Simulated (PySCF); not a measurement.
# The cost of calculations on C5H10N2OSi

C5H10N2OSi (SMILES C#C[Si]1(OC)NCCN1) has 19 atoms, and is taken here as neutral and with spin multiplicity 1. An NMR calculation at the PBE0/pcSseg-1 level (210 basis functions) needed 2.4 min in PySCF, on 1 thread of an Intel Xeon at 2.5 GHz. Every run below took under five minutes.

Neighbour distances include: Si–O 1.65 Å, Si–N 1.72 Å, Si–C 1.84 Å, C–O 1.40 Å. NMR calculations, computed with PySCF 2.14.0 (with in-house routines). Settings: pcSseg-1 (210 functions); density fitting. Each run used 1 thread of an Intel Xeon at 2.5 GHz.
- CAM-B3LYP: 2.1 min; mean C shielding 116.0 ppm, mean H shielding 28.71 ppm, HOMO–LUMO gap 9.09 eV
- PBE0 (also field gradients and fields on a grid): 2.4 min; mean C shielding 118.5 ppm, mean H shielding 28.61 ppm, HOMO–LUMO gap 6.54 eV

No ratio is drawn from the two times, since the runs differ in settings.

Each time is the wall time of a single run on a shared host, where other jobs can slow it. Results belong to these settings; their convergence is not shown here.
